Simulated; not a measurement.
# The cost of calculations on TaO3

TaO3 has 4 atoms, and is taken here with a charge of −1 and with spin multiplicity 5, which need not be its ground state. A run at the RPA@PBE/def2-TZVPD level (163 basis functions) finished in 6.0 s, on 4 threads of an Arm Neoverse V1, building on an earlier run. Every run below took under a minute.

Neighbour distances: Ta–O 1.75 to 2.22 Å, O–O 1.31 Å. Single points, computed with an electronic-structure code. Settings: def2-TZVPD (163 functions); unrestricted; no search from other starts; core potential; started from an earlier run. Each one ran with 4 threads of an Arm Neoverse V1.

| Method | Energy (hartree) | Correlation energy (hartree) | Wall time | Notes |
| --- | --- | --- | --- | --- |
| PBE-D4 | −282.56457 | – | 2.4 s |  |
| revPBE-D4 | −282.75846 | – | 2.4 s |  |
| r²SCAN-D4 | −282.67427 | – | 6.0 s |  |
| B3LYP-D4 | −282.76234 | – | 4.1 s |  |
| PBE0-D4 | −282.49419 | – | 3.9 s |  |
| ωB97M-V | −282.59136 | – | 31 s |  |
| RPA@PBE | −282.45491 | −1.49834 | 6.0 s | 3 frozen orbitals |

No ratio to PBE-D4 is drawn for the higher levels, because of a start from an earlier run. The highest filled level lies above zero in at least one run, where the extra charge is then held only by the finite basis.

The RPA@PBE run was launched with `dft run in.yaml --threads 4 --pin off --events-out ev --progress --plain --max-ram 3916MiB`.

Each time is the wall time of a single run on a host shared with other jobs, which makes it rough. The program was a development build of December 2026, and later builds may differ in speed. The results hold for the settings shown, and need not be converged.
